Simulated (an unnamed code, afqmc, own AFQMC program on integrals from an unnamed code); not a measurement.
# The cost of calculations on CH4ClGeS

CH4ClGeS has 8 atoms, and is taken here as neutral and with spin multiplicity 2. A run at the CCSD(T)/def2-QZVPP level (406 basis functions) took 2.5 min in the unnamed code, on one NVIDIA H100 GPU and 1 thread of an AMD EPYC 7R13 (Zen 3).

Neighbour distances include: Ge–Cl 2.17 Å, Ge–S 2.23 Å, C–S 1.82 Å, Ge–H 1.57 Å. Single points, computed with the unnamed code. Settings: unrestricted. Each one ran with one NVIDIA H100 GPU and 1 thread of an AMD EPYC 7R13 (Zen 3).

| Method | Basis | Energy (hartree) | Correlation energy (hartree) | Wall time | Notes |
| --- | --- | --- | --- | --- | --- |
| PBE | def2-TZVP (177 functions) | −2975.25183 | – | 4.4 s |  |
| r²SCAN | def2-TZVP (177 functions) | −2975.89166 | – | 4.8 s |  |
| B3LYP | def2-TZVP (177 functions) | −2976.06186 | – | 4.5 s |  |
| PBE0 | def2-TZVP (177 functions) | −2975.38013 | – | 6.5 s |  |
| ωB97M-V | def2-TZVP (177 functions) | −2975.79108 | – | 12 s |  |
| B2PLYP | def2-TZVP (177 functions) | −2975.26465 | – | 6.0 s | 25 frozen orbitals |
| CCSD(T) | def2-TZVPP (219 functions) | −2973.39626 | −0.72127 | 16 s | 25 frozen orbitals |
| CCSD(T) | def2-QZVPP (406 functions) | −2973.51597 | −0.77317 | 2.5 min | 25 frozen orbitals |

No ratio to PBE/def2-TZVP is drawn for the higher levels, because of different settings or searches for a lower state.

The geometry is the same as above. Single point, computed with afqmc (an in-house AFQMC program). Settings: def2-SVP (102 functions); unrestricted; 25 correlated electrons; integrals made beforehand. AFQMC/CISD (phaseless, with the CISD trial state; statistical error 0.37 millihartree) result: energy −2972.61885 hartree.

The CCSD(T)/def2-QZVPP run was launched with `dft run in.yaml --threads 1 --pin off --events-out ev --progress --plain --max-ram 16896MiB --backend cuda --devices 0, --max-vram 18GiB`.

Each time is the wall time of a single run on a host shared with other jobs, which makes it rough. Other jobs may have used the GPU too. The times of the unnamed code are those of a development build of December 2026. Unless noted, its times include a search for a lower state from other starts. Results belong to these settings; their convergence is not shown here.
